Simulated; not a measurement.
# Timings for C2H6ClFSn: HF and r²SCAN

C2H6ClFSn (SMILES FC[CH2][SnH2][Cl]) has 11 atoms, and is taken here as neutral and with spin multiplicity 1. A run at the r²SCAN-D4/def2-SVP level (116 basis functions) needed 2.0 s, on 2 threads of an Intel Xeon Platinum 8375C (Ice Lake). Every run below took under ten seconds.

Neighbour distances include: Sn–Cl 2.30 Å, Sn–C 2.20 Å, C–F 1.37 Å, C–C 1.51 Å. Single points, run with an electronic-structure code. Each run used 2 threads of an Intel Xeon Platinum 8375C (Ice Lake).

| Method | Basis | Energy (hartree) | HOMO–LUMO gap (eV) | Wall time | Notes |
| --- | --- | --- | --- | --- | --- |
| r²SCAN-D4 | def2-SVP (116 functions) | −853.85426 | 6.28 | 2.0 s | no search from other starts; core potential |
| HF | STO-3G (57 functions) | −6594.30898 | – | 0.65 s |  |

No ratio is drawn from the two times, since the runs differ in settings.

The r²SCAN-D4/def2-SVP run was launched with `dft run input.yaml --threads 2 --pin off --max-ram 4350MiB --events-out events.jsonl --progress --plain --runs-dir runs`.

Times are wall-clock times, each measured once on a host shared with other jobs, which makes it rough. The program was a development build of December 2026, and later builds may differ in speed. Unless noted, its times include a search for a lower state from other starts. Results belong to these settings; their convergence is not shown here.
